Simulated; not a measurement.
# How long does HSE06 take for AlSi40C3H33O8?

The system is a slab of composition AlSi40C3H33O8. A run at the HSE06-D3(BJ) level (85 atoms, 1×1×1 k mesh) finished in 10 s, on one NVIDIA H100 GPU and 4 threads of an AMD EPYC 7R13 (Zen 3).

Cell: 85 atoms, edges of 10.862, 10.862 and 24.070 Å, angles of 90°. Single points, run with an electronic-structure code. Settings: a 1×1×1 k mesh; no spin polarisation. Each run used one NVIDIA H100 GPU and 4 threads of an AMD EPYC 7R13 (Zen 3).
- PBEsol (plane waves to 420 eV with PAW; also forces): 5.3 s; gap 1.21 eV, largest force 0.306 eV/Å
- revPBE-D3(BJ) (plane waves to 420 eV with PAW; also forces): 6.3 s; gap 1.38 eV, largest force 0.321 eV/Å
- r²SCAN+rVV10 (plane waves to 500 eV with PAW; also forces): 32 s; gap 1.54 eV, largest force 0.506 eV/Å
- HSE06-D3(BJ) (plane waves to 420 eV with PAW): 10 s; gap 2.07 eV

No ratio to PBEsol is drawn for r²SCAN+rVV10 or HSE06-D3(BJ), since the runs differ in settings. The gap is 0.86 eV wider with HSE06-D3(BJ) than with PBEsol.

Each time is the wall time of a single run on a host shared with other jobs, which makes it rough. Other jobs may have used the GPU too. The times of the program are those of a development build of December 2026. Gaps lie between the cell's highest filled and lowest empty level on the k mesh. The results hold for the settings shown, and need not be converged.
